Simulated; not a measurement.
# What r²SCAN and CCSD(T) cost for CH2MgTe

CH2MgTe (SMILES [CH2]1[Mg][Te]1) has 5 atoms, and is taken here as neutral and with spin multiplicity 1. A run at the CCSD(T)/def2-TZVPP level (141 basis functions) finished in 39 s, on 2 threads of an Intel Xeon at 2.7 GHz. Every run below took under a minute.

Neighbour distances: Mg–Te 2.54 Å, C–Te 2.38 Å, Mg–C 2.04 Å, C–H 1.09 Å. Single points, computed with an electronic-structure code. Settings: core potential. Each run used 2 threads of an Intel Xeon at 2.7 GHz.

| Method | Basis | Energy (hartree) | Correlation energy (hartree) | HOMO–LUMO gap (eV) | Dipole (D) | Wall time | Notes |
| --- | --- | --- | --- | --- | --- | --- | --- |
| PBE0 | def2-TZVPD (149 functions) | −507.24090 | – | 2.29 | 6.11 | 3.3 s | also forces |
| CCSD(T) | def2-TZVPP (141 functions) | −506.45716 | −0.84947 | – | – | 39 s | 6 frozen orbitals |

No cost ratio is given, since the runs differ in settings.

Another geometry was used too. Neighbour distances: Mg–Te 2.59 Å, C–Te 2.32 Å, Mg–C 2.06 Å, C–H 1.08 to 1.09 Å. Single point, computed with an electronic-structure code. Settings: def2-SVP (68 functions); no search from other starts; core potential. r²SCAN-D4 took 1.1 s on 2 threads of an Intel Xeon at 2.7 GHz. Result: energy −507.31125 hartree.

The CCSD(T)/def2-TZVPP run was launched with `dft run input.yaml --threads 2 --pin off --max-ram 4350MiB --events-out events.jsonl --progress --plain --runs-dir runs`.

Times are wall-clock times, each measured once on a shared host, where other jobs can slow it. The times of the program are those of a development build of December 2026. Unless noted, its times include a search for a lower state from other starts. Results belong to these settings; their convergence is not shown here.
